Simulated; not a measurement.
# The cost of calculations on CH10BNOSi2

CH10BNOSi2 (SMILES BO[Si](C)(N)[SiH3]) has 16 atoms, and is taken here as neutral and with spin multiplicity 1. A geometry optimisation at the BHLYP/def2-SVP level (142 basis functions) needed 4.1 min, on 2 threads of an Arm Neoverse V1.

Neighbour distances at the start include: Si–Si 2.25 Å, Si–O 1.75 Å, Si–N 1.77 Å, Si–C 1.84 Å. Geometry optimisations, run with an electronic-structure code. Hardware for each run: 2 threads of an Arm Neoverse V1.

| Method | Basis | Energy (hartree) | Dipole (D) | Wall time |
| --- | --- | --- | --- | --- |
| BLYP-D4 | cc-pVDZ (142 functions) | −777.95799 | 2.77 | 98 s |
| BHLYP | def2-SVP (142 functions) | −777.60262 | 2.04 | 4.1 min |

No cost ratio is given, since the runs differ in settings.

The BHLYP/def2-SVP run was launched with `dft run input.yaml --threads 2 --pin off --max-ram 3072MiB --backend cpu --events-out ev --progress --plain --runs-dir out`.

Times are wall-clock times, each measured once on a shared host, where other jobs can slow it. The program was a development build of December 2026, and later builds may differ in speed. Unless noted, its times include a search for a lower state from other starts. Results belong to these settings; their convergence is not shown here.
